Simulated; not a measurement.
# What PBE and B3LYP cost for CHGaO2

CHGaO2 (SMILES O=[C]1[O][GaH]1) has 5 atoms, and is taken here as neutral and with spin multiplicity 1. A geometry optimisation at the B3LYP/def2-SVP level (79 basis functions) took 1.8 min, on 1 thread of an Arm Neoverse N1.

Neighbour distances at the start: Ga–O 1.69 Å, Ga–C 1.77 Å, C–O 1.30 to 1.41 Å, Ga–H 0.79 Å. Geometry optimisations, computed with an electronic-structure code. Settings: def2-SVP (79 functions).

| Method | Energy (hartree) | Dipole (D) | Wall time | Hardware | Notes |
| --- | --- | --- | --- | --- | --- |
| PBE-D4 | −2113.13645 | 1.06 | 34 s | 2 threads, Arm Neoverse V1 |  |
| B3LYP | −2113.67013 | 0.87 | 1.8 min | 1 thread, Arm Neoverse N1 | no search from other starts |

No cost ratio is given, since the runs differ in hardware and settings.

The B3LYP run was launched with `dft run input.yaml --threads 1 --pin off --max-ram 2048MiB --backend cpu --events-out ev --progress --plain --runs-dir out`.

Times are wall-clock times, each measured once on a host shared with other jobs, which makes it rough. The program was a development build of December 2026, and later builds may differ in speed. Unless noted, its times include a search for a lower state from other starts. The results hold for the settings shown, and need not be converged.
